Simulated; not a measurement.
# Timings for Zn2S: PBE, CCSD(T) and more

Zn2S has 3 atoms, and is taken here with a charge of +1 and with spin multiplicity 2. A run at the CCSD(T)/def2-TZVPP level (170 basis functions) took 50 s, on 4 threads of an Arm Neoverse V1, building on an earlier run. Every run below took under a minute.

Neighbour distances: Zn–S 2.18 Å. Single points, run with an electronic-structure code. Settings: unrestricted; no search from other starts; started from an earlier run. Hardware for each run: 4 threads of an Arm Neoverse V1.

| Method | Basis | Energy (hartree) | Correlation energy (hartree) | Wall time | Notes |
| --- | --- | --- | --- | --- | --- |
| LDA | def2-TZVP (133 functions) | −3949.57094 | – | 1.1 s |  |
| PBE-D4 | def2-TZVP (133 functions) | −3956.03101 | – | 2.0 s |  |
| r²SCAN-D4 | def2-TZVP (133 functions) | −3956.66632 | – | 5.5 s |  |
| CAM-B3LYP-D4 | def2-TZVP (133 functions) | −3956.94913 | – | 3.9 s |  |
| PBE0-D4 | def2-TZVP (133 functions) | −3956.09287 | – | 3.8 s |  |
| ωB97X-V | def2-TZVP (133 functions) | −3956.30551 | – | 14 s |  |
| PBE-QIDH | def2-TZVP (133 functions) | −3955.44190 | – | 6.0 s | 23 frozen orbitals |
| MP2 | def2-TZVP (133 functions) | −3953.86623 | −0.95205 | 4.2 s | 23 frozen orbitals |
| RPA@PBE | def2-TZVP (133 functions) | −3954.10088 | −1.27515 | 3.3 s | 23 frozen orbitals |
| CCSD(T) | def2-TZVPP (170 functions) | −3953.99685 | −1.08191 | 50 s | 23 frozen orbitals |

No ratio to PBE-D4/def2-TZVP is drawn for the higher levels, because of different settings or a start from an earlier run. The T1 diagnostic reaches 0.048, so coupled cluster is less dependable here than usual.

The CCSD(T)/def2-TZVPP run was launched with `dft run in.yaml --threads 4 --pin off --events-out ev --progress --plain --max-ram 3916MiB`.

Each time is the wall time of a single run on a host shared with other jobs, which makes it rough. The times of the program are those of a development build of December 2026. The results hold for the settings shown, and need not be converged.
